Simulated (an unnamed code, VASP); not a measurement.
# NaBH4 at 3 levels of theory: results, times and hardware

The system is a crystal of composition NaBH4. A run at the r²SCAN level (12 atoms, 7×7×5 k mesh) finished in 3.3 min in VASP, with 1 MPI rank on an Intel Xeon 6975P-C (Granite Rapids).

Cell: 12 atoms, space group P-42_1c, edges of 4.319, 4.319 and 5.757 Å, angles of 90°, 8.95 Å³ per atom. Single points with forces, stress and field gradients, computed with VASP 6.6.1. Settings: plane waves to 520 eV with PAW (B, H, Na_pv); a 7×7×5 k mesh; no spin polarisation. Hardware for each run: 1 MPI rank on an Intel Xeon 6975P-C (Granite Rapids).

| Method | Gap (eV) | Pressure (GPa) | Largest force (eV/Å) | Wall time |
| --- | --- | --- | --- | --- |
| PBE | 6.35 | 1.2 | 0.098 | 54 s |
| r²SCAN | 6.84 | −0.3 | 0.017 | 3.3 min |

With matching settings and hardware, r²SCAN took about 3.7 times as long as PBE. The gap is 0.49 eV wider with r²SCAN than with PBE.

Starting cell: 12 atoms, space group P4_2/nmc, edges of 4.270, 4.270 and 5.805 Å, angles of 90°, 8.82 Å³ per atom. Relaxation of cell and atoms, computed with the unnamed code. Settings: plane waves to 500 eV with PAW; a 6×6×4 k mesh; no spin polarisation; r²SCAN+rVV10. Result: relaxed volume 8.72 Å³/atom, gap 6.74 eV.

The r²SCAN run was launched with `mpirun -np 1 vasp_std > vasp.out`.

Times are wall-clock times, each measured once on a host shared with other jobs, which makes it rough. The unnamed code was a development build of December 2026. Gaps are read on the k mesh, which can miss the band edges. The results hold for the settings shown, and need not be converged.
